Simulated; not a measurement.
# What PBE and PBE0 cost for C64H62

C64H62 has 126 atoms, and is taken here with a charge of −1 and with spin multiplicity 2. A run at the PBE0-D4/def2-SVP level (1206 basis functions) needed 23 s, on one NVIDIA H100 GPU and 11 threads of an AMD EPYC 7R13 (Zen 3).

Neighbour distances: C–C 1.53 to 1.59 Å, C–H 1.10 to 1.11 Å. Single points, run with an electronic-structure code. Settings: def2-SVP (1206 functions); unrestricted; no search from other starts; density fitting. Each run used one NVIDIA H100 GPU and 11 threads of an AMD EPYC 7R13 (Zen 3).
- BLYP-D4 (started from an earlier run): 12 s; energy −2473.66476 hartree
- PBE-D4 (started from an earlier run): 12 s; energy −2471.65408 hartree
- PBE0-D4: 23 s; energy −2472.04193 hartree

No ratio to PBE-D4 is drawn for PBE0-D4, since the runs differ in settings. The highest filled level lies above zero in at least one run, where the extra charge is then held only by the finite basis.

The PBE0-D4 run was launched with `dft run in.yaml --threads 11 --pin off --events-out ev --progress --plain --max-ram 110592MiB --backend cuda --devices 0, --max-vram 75GiB`.

Each time is the wall time of a single run on a host shared with other jobs, which makes it rough. The times of the program are those of a development build of December 2026. The results hold for the settings shown, and need not be converged.
